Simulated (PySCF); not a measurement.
# C2BFO4 at 2 levels of theory: results, times and hardware

C2BFO4 (SMILES O=C1OB(F)OC1=O) has 8 atoms, and is taken here as neutral and with spin multiplicity 1. An NMR calculation at the PBE0/pcSseg-1 level (136 basis functions) needed 8.2 s in PySCF, on 1 thread of an Arm Neoverse V2.

Neighbour distances: C–O 1.18 to 1.37 Å, B–F 1.30 Å, B–O 1.38 Å, C–C 1.55 Å. NMR calculations, run with PySCF 2.14.0 (with in-house routines). Settings: density fitting. Each one ran with 1 thread of an Arm Neoverse V2.

| Method | Basis | Mean C shielding (ppm) | HOMO–LUMO gap (eV) | Wall time | Notes |
| --- | --- | --- | --- | --- | --- |
| PBE0 | pcSseg-1 (136 functions) | 26.6 | 6.25 | 8.2 s | continuum solvent, water |
| ωB97X-D | pcSseg-2 (288 functions) | 23.2 | 9.83 | 38 s |  |

No cost ratio is given, since the runs differ in settings.

Each time is the wall time of a single run on a host shared with other jobs, which makes it rough. Results belong to these settings; their convergence is not shown here.
